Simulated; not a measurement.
# How long does r²SCAN take for C2SSe?

C2SSe (SMILES [Se]=c1[c-][s+]1) has 4 atoms, and is taken here as neutral and with spin multiplicity 1. A run at the r²SCAN-D4/def2-SVP level (78 basis functions) finished in 1.5 s, on 1 thread of an Intel Xeon Platinum 8375C (Ice Lake).

Neighbour distances: C–Se 1.73 Å, C–S 1.72 to 1.81 Å, C–C 1.39 Å. Single points, run with an electronic-structure code. Each run used 1 thread of an Intel Xeon Platinum 8375C (Ice Lake).

| Method | Basis | Energy (hartree) | Wall time | Notes |
| --- | --- | --- | --- | --- |
| r²SCAN-D4 | def2-SVP (78 functions) | −2875.25776 | 1.5 s | no search from other starts |
| HF | STO-3G (37 functions) | −2841.34970 | 0.42 s |  |

No cost ratio is given, since the runs differ in settings.

The r²SCAN-D4/def2-SVP run was launched with `dft run input.yaml --threads 1 --pin off --max-ram 2610MiB --events-out events.jsonl --progress --plain --runs-dir runs`.

Each time is the wall time of a single run on a shared host, where other jobs can slow it. The program was a development build of December 2026, and later builds may differ in speed. Unless noted, its times include a search for a lower state from other starts. The results hold for the settings shown, and need not be converged.
